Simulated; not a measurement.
CH6FN3Si: results and run times by method

CH6FN3Si (SMILES N[SiH2]N=C(N)F) has 12 atoms, and is taken here as neutral and with spin multiplicity 1. A run at the CCSD(T)/def2-TZVPP level (281 basis functions) took 1.8 min, on 4 threads of an AMD EPYC 9R45 (Zen 5).

Neighbour distances include: Si–N 1.71 to 1.72 Å, C–F 1.36 Å, C–N 1.24 to 1.35 Å, Si–H 1.48 to 1.49 Å. Single points, run with an electronic-structure code. Each one ran with 4 threads of an AMD EPYC 9R45 (Zen 5).

Method        Basis                       Energy (hartree)  Correlation energy (hartree)  HOMO–LUMO gap (eV)  Dipole (D)  Wall time  Notes
LDA           def2-TZVPP (281 functions)  −592.01737        –                             5.37                –           0.75 s
BLYP-D4       def2-TZVPP (281 functions)  −595.45583        –                             5.39                –           1.1 s
B97M-V        def2-TZVPP (281 functions)  −595.37565        –                             6.16                –           3.2 s
r²SCAN-D4     def2-TZVPP (281 functions)  −595.33680        –                             6.05                3.37        2.1 s      also forces
CAM-B3LYP-D4  def2-TZVPP (281 functions)  −595.41612        –                             10.19               –           1.9 s
HSE06-D4      def2-TZVPP (281 functions)  −595.04485        –                             7.04                –           1.8 s
PBE0-D4       def2-TZVPP (281 functions)  −595.06635        –                             7.82                –           1.5 s
PBE-QIDH      def2-TZVPP (281 functions)  −594.93229        –                             –                   –           2.8 s      10 frozen orbitals
MP2           def2-QZVPP (535 functions)  −594.54828        −1.23439                      –                   –           12 s       10 frozen orbitals
RPA@PBE       def2-TZVPP (281 functions)  −595.02940        −1.81350                      –                   –           2.6 s      10 frozen orbitals
CCSD(T)       def2-TZVPP (281 functions)  −594.51288        −1.22234                      –                   –           1.8 min    10 frozen orbitals

At the same numerical settings on the same kind of machine, PBE-QIDH/def2-TZVPP took about 2.5 times as long as BLYP-D4/def2-TZVPP, RPA@PBE/def2-TZVPP about 2.4 times and CCSD(T)/def2-TZVPP about 100 times. No ratio to BLYP-D4/def2-TZVPP is drawn for r²SCAN-D4/def2-TZVPP or MP2/def2-QZVPP, since the runs differ in settings.

The CCSD(T)/def2-TZVPP run was launched with:
    dft run in.yaml --threads 4 --pin off --events-out ev --progress --plain --max-ram 10444MiB

Times are wall-clock times, each measured once on a shared host, where other jobs can slow it. The program was a development build of December 2026, and later builds may differ in speed. Unless noted, its times include a search for a lower state from other starts. The results hold for the settings shown, and need not be converged.
